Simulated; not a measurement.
# Li2Sc3: results and run times by method

The system is a crystal of composition Li2Sc3. A run at the r²SCAN level (10 atoms, 12×12×2 k mesh) needed 40 s, on 1 thread of an Intel Xeon Platinum 8488C (Sapphire Rapids). Every run below took under a minute.

Cell: 10 atoms, space group P-3m1, edges of 3.268, 3.268 and 25.578 Å, angles of 90°, 90° and 120°, 23.66 Å³ per atom. Single points with forces and stress, computed with an electronic-structure code. Settings: no spin polarisation. Each run used 1 thread of an Intel Xeon Platinum 8488C (Sapphire Rapids).

| Method | Basis | k mesh | Gap (eV) | Pressure (GPa) | Largest force (eV/Å) | Wall time |
| --- | --- | --- | --- | --- | --- | --- |
| PBE | PAW, 420 eV | 6×6×1 | none | 0.1 | 0.025 | 4.9 s |
| r²SCAN | PAW, 500 eV | 12×12×2 | none | 0.6 | 0.027 | 40 s |

No ratio is drawn from the two times, since the runs differ in settings.

The r²SCAN run was launched with `dft run input.yaml --threads 1 --pin off --max-ram 2560MiB --backend cpu --events-out ev --progress --plain --runs-dir out`.

Times are wall-clock times, each measured once on a host shared with other jobs, which makes it rough. The times of the program are those of a development build of December 2026. The results hold for the settings shown, and need not be converged.
